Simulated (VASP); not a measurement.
# What PBE and r²SCAN cost for LiCdSbF

The system is a crystal of composition LiCdSbF. A run at the r²SCAN level (8 atoms, 8×8×4 k mesh) took 27 min in VASP, with 1 MPI rank on an AMD EPYC (Zen 5).

Cell: 8 atoms, space group P4/nmm, edges of 4.161, 4.161 and 8.850 Å, angles of 90°, 19.15 Å³ per atom. Single points with forces and stress, computed with VASP 6.6.1. Settings: no spin polarisation.

| Method | Basis | k mesh | Gap (eV) | Pressure (GPa) | Largest force (eV/Å) | Wall time | Hardware | Notes |
| --- | --- | --- | --- | --- | --- | --- | --- | --- |
| PBE | PAW (Cd, F, Li_sv, Sb), 750 eV | 4×4×2 | none | 10.8 | 4.729 | 3.0 min | 1 MPI rank, Intel Xeon |  |
| r²SCAN | PAW (Cd, F, Li_sv, Sb), 830 eV | 8×8×4 | none | 9.8 | 4.255 | 27 min | 1 MPI rank, AMD EPYC (Zen 5) | also fields on a grid |

No cost ratio is given, since the runs differ in hardware and settings. The forces show that the atoms are well away from equilibrium. The time of r²SCAN includes a first step with PBE, which took 5.7 min.

Each step of the r²SCAN run was launched with `mpirun -np 1 vasp_std > vasp.out`.

Each time is the wall time of a single run on a shared host, where other jobs can slow it. Results belong to these settings; their convergence is not shown here.
